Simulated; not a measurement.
The cost of calculations on WB7

WB7 has 8 atoms, and is taken here with a charge of −1 and with spin multiplicity 1. A run at the PBE0-D4/def2-TZVPD level (302 basis functions) needed 8.0 s, on 4 threads of an Arm Neoverse V1. Every run below took under a minute.

Neighbour distances: W–B 1.98 to 2.37 Å, B–B 1.54 to 1.89 Å. Single points, run with an electronic-structure code. Settings: def2-TZVPD (302 functions); no search from other starts; core potential. Each run used 4 threads of an Arm Neoverse V1.

Method     Energy (hartree)  HOMO–LUMO gap (eV)  Wall time  Notes
PBE-D4     −240.72968        0.41                5.5 s      started from an earlier run
r²SCAN-D4  −240.85708        0.75                10 s       started from an earlier run
PBE0-D4    −240.67531        2.08                8.0 s

No ratio to PBE-D4 is drawn for r²SCAN-D4 or PBE0-D4, because of different settings or a start from an earlier run.

The PBE0-D4 run was launched with:
    dft run in.yaml --threads 4 --pin off --events-out ev --progress --plain --max-ram 4787MiB

Each time is the wall time of a single run on a shared host, where other jobs can slow it. The times of the program are those of a development build of December 2026. The results hold for the settings shown, and need not be converged.
